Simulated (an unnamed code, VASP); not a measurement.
# Timings for Si47C47S: PBE, HSE06 and more

The system is a supercell of composition Si47C47S. A run at the HSE06 level (95 atoms, 1×1×1 shifted k mesh) finished in VASP, with 8 MPI ranks on an Intel Xeon 6975P-C (Granite Rapids).

Cell: 95 atoms, edges of 10.718, 10.718 and 10.129 Å, angles of 90°, 90° and 120°, 10.61 Å³ per atom. Single points with forces, run with the unnamed code. Settings: a 1×1×1 shifted k mesh; spin-polarised; total moment held. Each one ran with 8 threads of an Arm Neoverse V1.

| Method | Basis | Gap (eV) | Largest force (eV/Å) | Net moment (μB) | Wall time | Notes |
| --- | --- | --- | --- | --- | --- | --- |
| PBE | PAW (an earlier set), 420 eV | 0.57 | 0.024 | 2.00 | 12 s | started from an earlier run |
| r²SCAN | PAW (an earlier set), 500 eV | 0.69 | 0.380 | 2.00 | 60 s |  |

No ratio is drawn from the two times, since the runs differ in settings.

The cell is the same as above. Single point with forces, stress, populations and field gradients, computed with VASP 6.6.1. Settings: plane waves to 520 eV with PAW (C, S, Si); a 1×1×1 shifted k mesh; spin-polarised; symmetry off; total moment held; HSE06 (PRECFOCK = Fast) with 8 MPI ranks on an Intel Xeon 6975P-C (Granite Rapids). Result: pressure −3.4 GPa, largest force 0.442 eV/Å, net moment 2.00 μB.

HSE06 includes a first step with PBE.

Each step of the HSE06 run was launched with `mpirun -np 8 vasp_std > vasp.out`.

Times are wall-clock times, each measured once on a host shared with other jobs, which makes it rough. The unnamed code was a development build of December 2026, and later builds may differ in speed. With spin, its times can include a search for a lower state. Gaps lie between the cell's highest filled and lowest empty level on the k mesh. The results hold for the settings shown, and need not be converged.
